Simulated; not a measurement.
# BSi3H9O: results and run times by method

BSi3H9O (SMILES O[SiH2]B([SiH3])[SiH3]) has 14 atoms, and is taken here as neutral and with spin multiplicity 1. A run at the CCSD(T)/def2-TZVPP level (314 basis functions) finished in 19 min, on 4 threads of an Arm Neoverse V2.

Neighbour distances: Si–O 1.65 Å, B–Si 1.99 to 2.00 Å, Si–H 1.49 to 1.50 Å, O–H 0.96 Å. Single points, run with an electronic-structure code. Each run used 4 threads of an Arm Neoverse V2.

| Method | Basis | Energy (hartree) | Correlation energy (hartree) | HOMO–LUMO gap (eV) | Dipole (D) | Wall time | Notes |
| --- | --- | --- | --- | --- | --- | --- | --- |
| LDA | def2-TZVPP (314 functions) | −969.64142 | – | 2.32 | – | 2.2 s |  |
| BLYP-D4 | def2-TZVPP (314 functions) | −973.99676 | – | 2.53 | – | 3.7 s |  |
| B97M-V | def2-TZVPP (314 functions) | −973.79583 | – | 2.93 | – | 17 s |  |
| r²SCAN-D4 | def2-TZVPP (314 functions) | −973.88898 | – | 2.87 | 1.15 | 8.0 s | also forces |
| HSE06-D4 | def2-TZVPP (314 functions) | −973.51695 | – | 3.74 | – | 6.5 s |  |
| PBE0-D4 | def2-TZVPP (314 functions) | −973.54367 | – | 4.52 | – | 6.0 s |  |
| ωB97X-V | def2-TZVPP (314 functions) | −973.85869 | – | 9.00 | – | 14 s |  |
| PBE-QIDH | def2-TZVPP (314 functions) | −973.26262 | – | – | – | 11 s | 17 frozen orbitals |
| MP2 | def2-QZVPP (594 functions) | −972.45931 | −0.76883 | – | – | 44 s | 17 frozen orbitals |
| RPA@PBE | def2-TZVPP (314 functions) | −972.90391 | −1.32338 | – | – | 9.0 s | 17 frozen orbitals |
| CCSD(T) | def2-TZVPP (314 functions) | −972.47973 | −0.82105 | – | – | 19 min | 17 frozen orbitals |

With matching settings and hardware, PBE-QIDH/def2-TZVPP took about 5.1 times as long as LDA/def2-TZVPP, RPA@PBE/def2-TZVPP about 4.2 times and CCSD(T)/def2-TZVPP about 520 times. No ratio to LDA/def2-TZVPP is drawn for r²SCAN-D4/def2-TZVPP or MP2/def2-QZVPP, since the runs differ in settings.

The CCSD(T)/def2-TZVPP run was launched with `dft run in.yaml --threads 4 --pin off --events-out ev --progress --plain --max-ram 10444MiB`.

Times are wall-clock times, each measured once on a host shared with other jobs, which makes it rough. The times of the program are those of a development build of December 2026. Unless noted, its times include a search for a lower state from other starts. The results hold for the settings shown, and need not be converged.
